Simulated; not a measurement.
# C6H9B: results and run times by method

C6H9B (SMILES BC=CC(=C)C=C) has 16 atoms, and is taken here as neutral and with spin multiplicity 1. A run at the r²SCAN-D4/def2-SVP level (143 basis functions) needed 7.2 s, on 2 threads of an AMD EPYC (Zen 3).

Neighbour distances: C–C 1.33 to 1.46 Å, B–C 1.54 Å, C–H 1.08 to 1.09 Å, B–H 1.17 Å. Single points, run with an electronic-structure code. Hardware for each run: 2 threads of an AMD EPYC (Zen 3).
- r²SCAN-D4 (def2-SVP, 143 functions; no search from other starts): 7.2 s; energy −258.46018 hartree, HOMO–LUMO gap 3.17 eV
- HF (STO-3G, 44 functions): 1.0 s; energy −253.90864 hartree

No cost ratio is given, since the runs differ in settings.

The r²SCAN-D4/def2-SVP run was launched with `dft run input.yaml --threads 2 --pin off --max-ram 5220MiB --events-out events.jsonl --progress --plain --runs-dir runs`.

Times are wall-clock times, each measured once on a host shared with other jobs, which makes it rough. The times of the program are those of a development build of December 2026. Unless noted, its times include a search for a lower state from other starts. The results hold for the settings shown, and need not be converged.
